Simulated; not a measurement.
The cost of calculations on SnHF

SnHF has 3 atoms, and is taken here as neutral and with spin multiplicity 1. A run at the CCSD(T)/def2-TZVPP level (95 basis functions) finished in 5.1 s, on 1 thread of an Intel Xeon Platinum 8259CL (Cascade Lake).

Neighbour distances: Sn–F 1.97 Å, Sn–H 1.81 Å. Single points, run with an electronic-structure code. Settings: def2-TZVPP (95 functions); core potential. Each one ran with 1 thread of an Intel Xeon Platinum 8259CL (Cascade Lake).

Method     Energy (hartree)  Correlation energy (hartree)  Wall time  Notes
PBE        −314.71273        –                             1.1 s
SVWN5      −313.83512        –                             0.68 s
r²SCAN     −314.84505        –                             2.2 s
HF         −313.43477        –                             0.60 s
B3LYP      −314.88761        –                             1.4 s
CAM-B3LYP  −314.77131        –                             1.6 s
PBE0-D4    −314.71580        –                             1.3 s
B2PLYP     −314.54816        –                             2.9 s      5 frozen orbitals
MP2        −313.99634        −0.56156                      1.7 s      5 frozen orbitals
RPA@PBE    −314.21793        −0.82033                      3.3 s      5 frozen orbitals
CCSD(T)    −314.01145        −0.57667                      5.1 s      5 frozen orbitals

At the same numerical settings on the same kind of machine, PBE0-D4 took about 1.2 times as long as PBE, B2PLYP about 2.6 times and MP2 about 1.5 times. No ratio to PBE is drawn for RPA@PBE or CCSD(T), because of different settings or searches for a lower state. MP2 gives 97 % of the correlation energy of CCSD(T).

The CCSD(T) run was launched with:
    dft run input.yaml --threads 1 --pin off --max-ram 3480MiB --events-out events.jsonl --progress --plain --runs-dir runs

Each time is the wall time of a single run on a shared host, where other jobs can slow it. The program was a development build of December 2026, and later builds may differ in speed. Unless noted, its times include a search for a lower state from other starts. Results belong to these settings; their convergence is not shown here.
